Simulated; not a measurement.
# The cost of calculations on GaSi47O95

The system is a supercell of composition GaSi47O95 with a charge of −1 per cell. A run at the HSE06 level (143 atoms, 1×1×1 k mesh) took 3.0 min, on 8 threads of an Intel Xeon 6975P-C (Granite Rapids), building on an earlier run.

Cell: 143 atoms, edges of 11.362, 14.372 and 14.189 Å, angles of 90°, 90° and 108.4°, 15.37 Å³ per atom. Single points with forces, computed with an electronic-structure code. Settings: no spin polarisation. Hardware for each run: 8 threads of an Intel Xeon 6975P-C (Granite Rapids).
- PBE (plane waves to 420 eV with PAW (an earlier set); 2×2×2 shifted mesh; started from an earlier run; also populations and analysis of states): 88 s; gap 4.48 eV, largest force 0.024 eV/Å
- r²SCAN (plane waves to 500 eV with PAW (an earlier set); 1×1×1 mesh): 20 s; gap 4.74 eV, largest force 0.381 eV/Å
- HSE06 (plane waves to 420 eV with PAW (an earlier set); 1×1×1 mesh; started from an earlier run; also populations and analysis of states): 3.0 min; gap 5.63 eV, largest force 0.491 eV/Å

No ratio to PBE is drawn for r²SCAN or HSE06, since the runs differ in settings.

The HSE06 run was launched with `dft run input.yaml --threads 8 --pin off --max-ram 19783MiB --backend cpu --events-out ev --progress --plain --runs-dir out`.

Times are wall-clock times, each measured once on a host shared with other jobs, which makes it rough. The program was a development build of December 2026, and later builds may differ in speed. Gaps lie between the cell's highest filled and lowest empty level on the k mesh. Results belong to these settings; their convergence is not shown here.
